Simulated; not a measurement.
# What HF and r²SCAN cost for CH2AlFSi

CH2AlFSi (SMILES [F][AlH][C]#[SiH]) has 6 atoms, and is taken here as neutral and with spin multiplicity 1. A run at the r²SCAN-D4/def2-SVP level (74 basis functions) took 2.2 s, on 1 thread of an Arm Neoverse V1.

Neighbour distances include: Al–F 1.67 Å, Si–C 1.72 Å, Al–C 1.95 Å, Si–H 1.47 Å. Single points, run with an electronic-structure code. Each one ran with 1 thread of an Arm Neoverse V1.

| Method | Basis | Energy (hartree) | Wall time | Notes |
| --- | --- | --- | --- | --- |
| r²SCAN-D4 | def2-SVP (74 functions) | −670.60350 | 2.2 s | no search from other starts |
| HF | STO-3G (30 functions) | −661.01486 | 0.16 s |  |

No ratio is drawn from the two times, since the runs differ in settings.

The r²SCAN-D4/def2-SVP run was launched with `dft run input.yaml --threads 1 --pin off --max-ram 2610MiB --events-out events.jsonl --progress --plain --runs-dir runs`.

Times are wall-clock times, each measured once on a host shared with other jobs, which makes it rough. The times of the program are those of a development build of December 2026. Unless noted, its times include a search for a lower state from other starts. The results hold for the settings shown, and need not be converged.
